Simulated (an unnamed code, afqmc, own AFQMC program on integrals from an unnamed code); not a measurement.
C2HCl2FSi at 9 levels of theory: results, times and hardware

C2HCl2FSi has 7 atoms, and is taken here as neutral and with spin multiplicity 1. A run at the CCSD(T)/def2-QZVPP level (411 basis functions) needed 22 s in the unnamed code, on one NVIDIA H100 GPU and 1 thread of an AMD EPYC 7R13 (Zen 3).

Neighbour distances include: Si–Cl 2.03 Å, Si–F 1.61 Å, Si–C 1.81 Å, C–C 1.22 Å. Single points, computed with the unnamed code. Each run used one NVIDIA H100 GPU and 1 thread of an AMD EPYC 7R13 (Zen 3).

Method   Basis                       Energy (hartree)  Correlation energy (hartree)  Wall time  Notes
PBE      def2-TZVP (210 functions)   −1386.06168       –                             1.7 s      unrestricted
r²SCAN   def2-TZVP (210 functions)   −1386.61148       –                             2.6 s      unrestricted
HF       def2-SVP (101 functions)    −1383.28572       –                             1.5 s      unrestricted
B3LYP    def2-TZVP (210 functions)   −1386.82784       –                             2.1 s      unrestricted
PBE0     def2-TZVP (210 functions)   −1386.16479       –                             1.7 s      unrestricted
ωB97M-V  def2-TZVP (210 functions)   −1386.67751       –                             3.5 s      unrestricted
B2PLYP   def2-TZVP (210 functions)   −1386.28922       –                             1.9 s      18 frozen orbitals; unrestricted
CCSD(T)  def2-TZVPP (233 functions)  −1385.04714       −1.11627                      5.0 s      18 frozen orbitals
CCSD(T)  def2-QZVPP (411 functions)  −1385.18034       −1.20717                      22 s       18 frozen orbitals

No ratio to PBE/def2-TZVP is drawn for the higher levels, because of different settings or searches for a lower state.

The geometry is the same as above. Single point, run with afqmc (an in-house AFQMC program). Settings: def2-SVP (101 functions); 34 correlated electrons; integrals made beforehand. AFQMC/CISD (phaseless, with the CISD trial state; statistical error 0.34 millihartree) result: energy −1384.13055 hartree.

The CCSD(T)/def2-QZVPP run was launched with:
    dft run in.yaml --threads 1 --pin off --events-out ev --progress --plain --max-ram 15360MiB --backend cuda --devices 0, --max-vram 18GiB

Times are wall-clock times, each measured once on a shared host, where other jobs can slow it. Other jobs may have used the GPU too. The unnamed code was a development build of December 2026, and later builds may differ in speed. Unless noted, its times include a search for a lower state from other starts. Results belong to these settings; their convergence is not shown here.
